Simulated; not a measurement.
# What HF and r²SCAN cost for InSi2NH8O2

InSi2NH8O2 has 14 atoms, and is taken here as neutral and with spin multiplicity 1. A run at the r²SCAN-D4/def2-SVP level (144 basis functions) took 3.9 s, on 2 threads of an Arm Neoverse V2. Every run below took under ten seconds.

Neighbour distances: In–O 2.20 Å, Si–O 1.57 to 1.66 Å, Si–H 1.46 to 1.49 Å, N–H 1.02 Å. No bond of normal length joins InSi2H5O2 and NH3, which come within 2.07 Å. Single points, run with an electronic-structure code. Hardware for each run: 2 threads of an Arm Neoverse V2.
- r²SCAN-D4 (def2-SVP, 144 functions; no search from other starts; core potential): 3.9 s; energy −978.86596 hartree, HOMO–LUMO gap 4.20 eV
- HF (STO-3G, 68 functions): 0.74 s; energy −6460.18022 hartree

No cost ratio is given, since the runs differ in settings.

The r²SCAN-D4/def2-SVP run was launched with `dft run input.yaml --threads 2 --pin off --max-ram 6090MiB --events-out events.jsonl --progress --plain --runs-dir runs`.

Each time is the wall time of a single run on a shared host, where other jobs can slow it. The times of the program are those of a development build of December 2026. Unless noted, its times include a search for a lower state from other starts. The results hold for the settings shown, and need not be converged.
